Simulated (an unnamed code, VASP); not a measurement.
# The cost of calculations on TaSn

The system is a crystal of composition TaSn. A relaxation of cell and atoms at the r²SCAN level (2 atoms, 12×12×12 k mesh) finished in 25 s in the unnamed code, on 1 thread of a virtual AMD Turin (Zen 5).

Starting cell: 2 atoms, space group Pm-3m, edges of 3.392 Å, angles of 90°, 19.52 Å³ per atom. Relaxation of cell and atoms, computed with the unnamed code. Further output: fields on a grid. Settings: plane waves to 500 eV with PAW; a 12×12×12 k mesh; no spin polarisation. r²SCAN took 25 s on 1 thread of a virtual AMD Turin (Zen 5). Result: relaxed volume 19.46 Å³/atom, no gap.

Starting cell: 2 atoms, space group Pm-3m, edges of 3.529 Å, angles of 90°, 21.98 Å³ per atom. Relaxation of cell and atoms, computed with VASP 6.6.1. Settings: plane waves to 520 eV with PAW (Sn_d, Ta_pv); a 6×6×6 k mesh; no spin polarisation; PBE. Result: relaxed volume 19.92 Å³/atom, no gap.

The r²SCAN run was launched with `dft run input.yaml --threads 1 --pin off --max-ram 2560MiB --backend cpu --events-out ev --progress --plain --runs-dir out`.

Each time is the wall time of a single run on a host shared with other jobs, which makes it rough. The times of the unnamed code are those of a development build of December 2026. The results hold for the settings shown, and need not be converged.
